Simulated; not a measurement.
How long does PBE0 take for CH4CrO3?

CH4CrO3 has 9 atoms, and is taken here with a charge of −1 and with spin multiplicity 2. A run at the PBE0-D4/def2-TZVPD level (241 basis functions) finished in 27 s, on 4 threads of an Arm Neoverse V1, building on an earlier run. Every run below took under a minute.

Neighbour distances: Cr–O 1.76 to 1.77 Å, Cr–C 1.60 Å, O–H 0.97 to 0.99 Å, C–H 1.11 Å. Single points, run with an electronic-structure code. Settings: def2-TZVPD (241 functions); unrestricted; no search from other starts; started from an earlier run. Hardware for each run: 4 threads of an Arm Neoverse V1.

Method     Energy (hartree)  Wall time
PBE-D4     −1310.33372       48 s
r²SCAN-D4  −1310.66791       41 s
PBE0-D4    −1310.28592       27 s

No ratio to PBE-D4 is drawn for r²SCAN-D4 or PBE0-D4, because of a start from an earlier run. The highest filled level lies above zero in at least one run, where the extra charge is then held only by the finite basis. ⟨S²⟩ of the unrestricted determinant reaches 0.96, against 0.75 for a pure spin state.

The PBE0-D4 run was launched with:
    dft run in.yaml --threads 4 --pin off --events-out ev --progress --plain --max-ram 3916MiB

Times are wall-clock times, each measured once on a shared host, where other jobs can slow it. The times of the program are those of a development build of December 2026. The results hold for the settings shown, and need not be converged.
